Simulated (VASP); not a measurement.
# The cost of calculations on CaYO3

The system is a crystal of composition CaYO3. A run at the r²SCAN level (5 atoms, 6×6×6 k mesh) needed 2.5 min in VASP, with 1 MPI rank on an AMD EPYC (Zen 5).

Cell: 5 atoms, space group Pm-3m, edges of 4.266 Å, angles of 90°, 15.53 Å³ per atom. Single point, run with VASP 6.6.1. Settings: plane waves to 660 eV with PAW (Ca_sv, O, Y_sv); a 6×6×6 k mesh; no spin polarisation. r²SCAN took 2.5 min with 1 MPI rank on an AMD EPYC (Zen 5). Result: no gap, pressure 0.9 GPa.

The time of r²SCAN includes a first step with PBE, which took 34 s.

Another cell: 5 atoms, space group Pm-3m, edges of 4.263 Å, angles of 90°, 15.49 Å³ per atom. Single point with fields on a grid, run with VASP 6.6.1. Settings: plane waves to 600 eV with PAW (Ca_sv, O, Y_sv); an 8×8×8 k mesh; no spin polarisation. PBE took 80 s with 1 MPI rank on an AMD EPYC 7R13 (Zen 3). Result: no gap, pressure 4.1 GPa.

A busy host probably lengthened the run of PBE.

Each step of the r²SCAN run was launched with `mpirun -np 1 vasp_std > vasp.out`.

Times are wall-clock times, each measured once on a shared host, where other jobs can slow it. Results belong to these settings; their convergence is not shown here.
